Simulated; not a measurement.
# Timings for CoGa11HO18: PBE, HSE06 and more

The system is a supercell of composition CoGa11HO18 with a charge of −1 per cell. A run at the HSE06 level (31 atoms, 1×1×1 shifted k mesh) took 38 s, on 8 threads of an AMD EPYC 7R43 (Zen 3), building on an earlier run. Every run below took under a minute.

Cell: 31 atoms, edges of 9.250, 5.877 and 6.416 Å, angles of 103.3°, 103.9° and 90°, 10.61 Å³ per atom. Single points with forces, run with an electronic-structure code. Settings: a 1×1×1 shifted k mesh; no spin polarisation. Hardware for each run: 8 threads of an AMD EPYC 7R43 (Zen 3).
- PBE (plane waves to 550 eV with PAW (an earlier set)): 5.3 s; gap 1.08 eV, largest force 0.022 eV/Å
- r²SCAN (plane waves to 500 eV with PAW (an earlier set)): 8.7 s; gap 1.69 eV, largest force 0.305 eV/Å
- HSE06 (plane waves to 420 eV with PAW (an earlier set); started from an earlier run; also populations and analysis of states): 38 s; gap 3.09 eV, largest force 0.335 eV/Å

No ratio to PBE is drawn for r²SCAN or HSE06, since the runs differ in settings. At one k point in this cell, the results of HSE06 may be off.

The HSE06 run was launched with `dft run input.yaml --threads 8 --pin off --max-ram 18841MiB --backend cpu --events-out ev --progress --plain --runs-dir out`.

Times are wall-clock times, each measured once on a host shared with other jobs, which makes it rough. The times of the program are those of a development build of December 2026. Gaps lie between the cell's highest filled and lowest empty level on the k mesh. The 1×1×1 mesh is coarse, and a denser one would cost more. The results hold for the settings shown, and need not be converged.
